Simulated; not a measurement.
# What BLYP and CCSD(T) cost for C2H7AlSSi

C2H7AlSSi (SMILES [SiH3]C[CH]1[AlH][S]1) has 12 atoms, and is taken here as neutral and with spin multiplicity 1. A run at the CCSD(T)/def2-TZVPP level (286 basis functions) needed 46 s, on 4 threads of an Intel Xeon 6975P-C (Granite Rapids). Every run below took under a minute.

Neighbour distances include: Al–S 2.12 Å, C–S 1.92 Å, Si–C 1.89 Å, Al–C 1.92 Å. Single points, run with an electronic-structure code. Each one ran with 4 threads of an Intel Xeon 6975P-C (Granite Rapids).

| Method | Basis | Energy (hartree) | Correlation energy (hartree) | HOMO–LUMO gap (eV) | Dipole (D) | Wall time | Notes |
| --- | --- | --- | --- | --- | --- | --- | --- |
| BLYP-D4 | def2-TZVPP (286 functions) | −1010.55440 | – | 3.34 | – | 1.4 s |  |
| revPBE-D4 | def2-TZVPP (286 functions) | −1010.40438 | – | 3.41 | – | 1.4 s |  |
| B97M-V | def2-TZVPP (286 functions) | −1010.35774 | – | 3.74 | – | 5.5 s |  |
| r²SCAN-D4 | def2-TZVPP (286 functions) | −1010.45538 | – | 3.84 | 2.92 | 3.1 s | also forces |
| CAM-B3LYP-D4 | def2-TZVPP (286 functions) | −1010.56131 | – | 7.33 | – | 2.8 s |  |
| HSE06-D4 | def2-TZVPP (286 functions) | −1010.09163 | – | 4.40 | – | 2.6 s |  |
| PBE0-D4 | def2-TZVPP (286 functions) | −1010.11731 | – | 5.16 | – | 2.4 s |  |
| PBE-QIDH | def2-TZVPP (286 functions) | −1009.83704 | – | – | – | 4.1 s | 17 frozen orbitals |
| MP2 | def2-QZVPP (534 functions) | −1009.03640 | −0.77167 | – | – | 17 s | 17 frozen orbitals |
| RPA@PBE | def2-TZVPP (286 functions) | −1009.43434 | −1.26531 | – | – | 3.4 s | 17 frozen orbitals |
| CCSD(T) | def2-TZVPP (286 functions) | −1009.04774 | −0.81350 | – | – | 46 s | 17 frozen orbitals |

At the same numerical settings on the same kind of machine, PBE-QIDH/def2-TZVPP took about 2.9 times as long as BLYP-D4/def2-TZVPP, RPA@PBE/def2-TZVPP about 2.4 times and CCSD(T)/def2-TZVPP about 33 times. No ratio to BLYP-D4/def2-TZVPP is drawn for r²SCAN-D4/def2-TZVPP or MP2/def2-QZVPP, since the runs differ in settings.

The CCSD(T)/def2-TZVPP run was launched with `dft run in.yaml --threads 4 --pin off --events-out ev --progress --plain --max-ram 10444MiB`.

Times are wall-clock times, each measured once on a host shared with other jobs, which makes it rough. The program was a development build of December 2026, and later builds may differ in speed. Unless noted, its times include a search for a lower state from other starts. Results belong to these settings; their convergence is not shown here.
